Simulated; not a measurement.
# CH2BLiZn: results and run times by method

CH2BLiZn (SMILES [ZnH][C+]1[Li-][BH]1) has 6 atoms, and is taken here as neutral and with spin multiplicity 1. A run at the CCSD(T)/def2-TZVP level (136 basis functions) finished in 32 s, on 2 threads of an Arm Neoverse V1. Every run below took under a minute.

Neighbour distances include: Zn–C 1.86 Å, B–C 1.35 Å, Li–C 1.92 Å, Li–B 2.40 Å. Single points, computed with an electronic-structure code. Each run used 2 threads of an Arm Neoverse V1.
- PBE0 (def2-TZVPD, 160 functions; also forces): 4.2 s; energy −1850.68551 hartree, HOMO–LUMO gap 4.39 eV, dipole 6.10 D
- CCSD(T) (def2-TZVP, 136 functions; 7 frozen orbitals): 32 s; energy −1849.87106 hartree, correlation energy −0.94629 hartree

No ratio is drawn from the two times, since the runs differ in settings.

The CCSD(T)/def2-TZVP run was launched with `dft run input.yaml --threads 2 --pin off --max-ram 4350MiB --events-out events.jsonl --progress --plain --runs-dir runs`.

Times are wall-clock times, each measured once on a host shared with other jobs, which makes it rough. The program was a development build of December 2026, and later builds may differ in speed. Unless noted, its times include a search for a lower state from other starts. The results hold for the settings shown, and need not be converged.
